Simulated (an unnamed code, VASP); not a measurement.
# What PBE and r²SCAN cost for Li6B4O9

The system is a periodic cell of composition Li6B4O9. A run at the r²SCAN level (38 atoms, 4×3×3 k mesh) needed 3.4 min in the unnamed code, on 1 thread of an Arm Neoverse V2.

Cell: 38 atoms, space group P-1, edges of 6.729, 7.163 and 8.503 Å, angles of 93.5°, 101° and 98.6°, 10.42 Å³ per atom. Single points with forces, stress, populations and field gradients, computed with the unnamed code. Settings: a 4×3×3 k mesh; no spin polarisation. Each run used 1 thread of an Arm Neoverse V2.

| Method | Basis | Gap (eV) | Pressure (GPa) | Largest force (eV/Å) | Wall time | Notes |
| --- | --- | --- | --- | --- | --- | --- |
| PBE | PAW, 420 eV | 4.46 | −1.0 | 0.197 | 1.9 min | also fields on a grid |
| r²SCAN | PAW, 500 eV | 4.91 | −4.2 | 0.534 | 3.4 min |  |

No ratio is drawn from the two times, since the runs differ in settings.

The cell is the same as above. Single point with forces, stress and field gradients, computed with VASP 6.6.1. Settings: plane waves to 720 eV with PAW (B, Li_sv, O); a 4×3×3 k mesh; no spin polarisation. r²SCAN result: gap 4.95 eV, pressure −4.3 GPa, largest force 0.432 eV/Å.

The r²SCAN (unnamed code) run was launched with `dft run input.yaml --threads 1 --pin off --max-ram 2560MiB --backend cpu --events-out ev --progress --plain --runs-dir out`.

Each time is the wall time of a single run on a shared host, where other jobs can slow it. The times of the unnamed code are those of a development build of December 2026. Gaps are read on the k mesh, which can miss the band edges. The results hold for the settings shown, and need not be converged.
